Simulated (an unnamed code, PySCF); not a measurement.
# What r²SCAN cost for Si2PNH8

Si2PNH8 (SMILES [SiH3]N([SiH3])P) has 12 atoms, and is taken here as neutral and with spin multiplicity 1.

Neighbour distances: P–N 1.71 Å, Si–N 1.75 Å, P–H 1.41 Å, Si–H 1.46 to 1.47 Å. Single points, run with the unnamed code. Each run used 1 thread of an Arm Neoverse V2.

| Method | Basis | Energy (hartree) | Wall time | Notes |
| --- | --- | --- | --- | --- |
| r²SCAN-D4 | def2-SVP (108 functions) | −979.46967 | 3.9 s | no search from other starts |
| HF | STO-3G (40 functions) | −966.54598 | 0.27 s |  |

No ratio is drawn from the two times, since the runs differ in settings.

Another geometry was used too. Neighbour distances: P–N 1.74 Å, Si–N 1.75 to 1.76 Å, P–H 1.43 Å, Si–H 1.49 to 1.50 Å. NMR calculation with field gradients, run with PySCF 2.14.0 (with in-house routines). Settings: pcSseg-2 (277 functions); density fitting. PBE0 result: mean H shielding 26.33 ppm, HOMO–LUMO gap 6.89 eV.

The r²SCAN-D4/def2-SVP run was launched with `dft run input.yaml --threads 1 --pin off --max-ram 2610MiB --events-out events.jsonl --progress --plain --runs-dir runs`.

Each time is the wall time of a single run on a host shared with other jobs, which makes it rough. The unnamed code was a development build of December 2026, and later builds may differ in speed. Unless noted, its times include a search for a lower state from other starts. The results hold for the settings shown, and need not be converged.
